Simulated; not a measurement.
C3H3F5 at 12 levels of theory: results, times and hardware

C3H3F5 (SMILES FC(F)C(F)C(F)F) has 11 atoms, and is taken here as neutral and with spin multiplicity 1. A run at the CCSD(T)/def2-SVP level (127 basis functions) took 8.5 s, on 4 threads of an AMD EPYC 9R45 (Zen 5). Every run below took under ten seconds.

Neighbour distances: C–F 1.35 to 1.37 Å, C–C 1.52 Å, C–H 1.09 to 1.10 Å. Single points, computed with an electronic-structure code. Hardware for each run: 4 threads of an AMD EPYC 9R45 (Zen 5).

Method     Basis                       Energy (hartree)  Correlation energy (hartree)  HOMO–LUMO gap (eV)  Dipole (D)  Wall time  Notes
BLYP-D4    def2-TZVPP (290 functions)  −615.52909        –                             7.92                –           1.0 s
revPBE-D4  def2-TZVPP (290 functions)  −615.41651        –                             7.90                –           1.1 s
B97M-V     def2-TZVPP (290 functions)  −615.42124        –                             8.82                –           4.0 s
r²SCAN-D4  def2-TZVPP (290 functions)  −615.33395        –                             8.66                1.36        2.2 s      also forces
HF         def2-mTZVP (161 functions)  −612.77556        –                             –                   1.72        0.80 s     also forces
HSE06-D4   def2-TZVPP (290 functions)  −614.97155        –                             10.01               –           1.9 s
LC-ωPBE    def2-TZVPP (290 functions)  −615.26142        –                             15.99               –           1.4 s
PBE0-D4    def2-TZVPP (290 functions)  −614.99797        –                             10.81               –           1.6 s
PBE-QIDH   def2-TZVPP (290 functions)  −614.91492        –                             –                   –           3.2 s      8 frozen orbitals
MP2        def2-TZVPP (290 functions)  −614.52895        −1.72339                      –                   –           2.3 s      8 frozen orbitals
RPA@PBE    def2-TZVPP (290 functions)  −615.32196        −2.61658                      –                   –           3.1 s      8 frozen orbitals
CCSD(T)    def2-SVP (127 functions)    −613.42373        −1.37673                      –                   –           8.5 s      8 frozen orbitals

On like hardware and at like settings, PBE-QIDH/def2-TZVPP took about 3.2 times as long as BLYP-D4/def2-TZVPP, MP2/def2-TZVPP about 2.3 times and RPA@PBE/def2-TZVPP about 3.1 times. No ratio to BLYP-D4/def2-TZVPP is drawn for r²SCAN-D4/def2-TZVPP or CCSD(T)/def2-SVP, since the runs differ in settings.

The CCSD(T)/def2-SVP run was launched with:
    dft run in.yaml --threads 4 --pin off --events-out ev --progress --plain --max-ram 11315MiB

Times are wall-clock times, each measured once on a host shared with other jobs, which makes it rough. The times of the program are those of a development build of December 2026. Unless noted, its times include a search for a lower state from other starts. Results belong to these settings; their convergence is not shown here.
